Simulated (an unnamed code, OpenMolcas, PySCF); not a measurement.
CH3CdF at 14 levels of theory: results, times and hardware

CH3CdF has 6 atoms, and is taken here as neutral and with spin multiplicity 1. A run at the CCSD(T)/def2-TZVPP level (160 basis functions) finished in 47 s in the unnamed code, on 4 threads of an Arm Neoverse V1, building on an earlier run.

Neighbour distances: Cd–F 1.95 Å, Cd–C 2.08 Å, C–H 1.09 Å. Single points, computed with the unnamed code. Settings: no search from other starts. Each run used 4 threads of an Arm Neoverse V1.

Method      Basis                       Energy (hartree)  Correlation energy (hartree)  HOMO–LUMO gap (eV)  Dipole (D)  Wall time  Notes
PBE-D4      def2-TZVP (120 functions)   −307.44977        –                             5.70                –           0.75 s     core potential; started from an earlier run
B97M-V      def2-TZVP (120 functions)   −307.55105        –                             5.87                –           3.5 s      core potential; started from an earlier run
r²SCAN-D4   def2-TZVP (120 functions)   −307.58634        –                             6.21                3.38        2.1 s      core potential; started from an earlier run; also forces
HF          STO-3G (40 functions)       −5548.80355       –                             16.70               –           0.20 s
B3LYP-D4    def2-TZVP (120 functions)   −307.66146        –                             7.13                –           0.95 s     core potential; started from an earlier run
r²SCANh-D4  def2-TZVP (120 functions)   −307.56262        –                             6.94                –           1.8 s      core potential; started from an earlier run
ωB97M-V     def2-TZVP (120 functions)   −307.47741        –                             11.36               –           3.5 s      core potential; started from an earlier run
PBE-QIDH    def2-TZVP (120 functions)   −307.30069        –                             –                   –           1.7 s      2 frozen orbitals; core potential; started from an earlier run
MP2         def2-TZVP (120 functions)   −306.92776        −0.94732                      –                   –           0.65 s     2 frozen orbitals; core potential; started from an earlier run
RPA@PBE     def2-TZVP (120 functions)   −307.28062        −1.34890                      –                   –           1.7 s      2 frozen orbitals; core potential; started from an earlier run
CCSD(T)     def2-TZVPP (160 functions)  −307.15576        −1.17226                      –                   –           47 s       2 frozen orbitals; core potential; started from an earlier run

No ratio to PBE-D4/def2-TZVP is drawn for the higher levels, because of different settings or a start from an earlier run.

Neighbour distances: Cd–F 1.95 Å, Cd–C 2.08 Å, C–H 1.09 Å. Single points, run with PySCF 2.14.0.

Method   Basis                       Energy (hartree)  Correlation energy (hartree)  HOMO–LUMO gap (eV)  Dipole (D)  Hardware                   Notes
BLYP     def2-TZVP (120 functions)   −307.52689        –                             5.58                3.34        1 thread, Arm Neoverse V2  core potential; also forces
HF       3-21G (60 functions)        −5578.12894       –                             11.97               2.63        1 thread, Arm Neoverse V2  also forces
PBE0     def2-SVP (74 functions)     −307.22679        –                             7.75                3.01        1 thread, Arm Neoverse V2  core potential; also forces
B2PLYP   3-21G (60 functions)        −5580.52154       –                             –                   –           1 thread, Arm Neoverse V2  16 frozen orbitals
MP2      def2-mTZVPP (91 functions)  −306.61360        −0.63510                      –                   –           1 thread, Arm Neoverse V1  core potential
CCSD(T)  3-21G (60 functions)        −5578.47624       −0.34730                      –                   –           1 thread, Arm Neoverse V2  16 frozen orbitals

The geometry is the same as just above. Single points, run with OpenMolcas 26.06. Each one ran with 1 thread of an Arm Neoverse V2.

Method   Basis                      Energy (hartree)  Correlation energy (hartree)  HOMO–LUMO gap (eV)  Dipole (D)  Notes
BLYP     def2-TZVP (120 functions)  −307.52689        –                             5.58                3.34        core potential; also forces
HF       3-21G (60 functions)       −5578.12895       –                             11.97               2.63        also forces
PBE0     def2-SVP (74 functions)    −307.22679        –                             7.75                3.01        core potential; also forces
B2PLYP   3-21G (60 functions)       −5580.52155       –                             –                   –           16 frozen orbitals
CCSD(T)  3-21G (60 functions)       −5578.47624       −0.34730                      –                   –           16 frozen orbitals

The CCSD(T)/def2-TZVPP run was launched with:
    dft run in.yaml --threads 4 --pin off --events-out ev --progress --plain --max-ram 3916MiB

Each time is the wall time of a single run on a shared host, where other jobs can slow it. The times of the unnamed code are those of a development build of December 2026. Results belong to these settings; their convergence is not shown here.
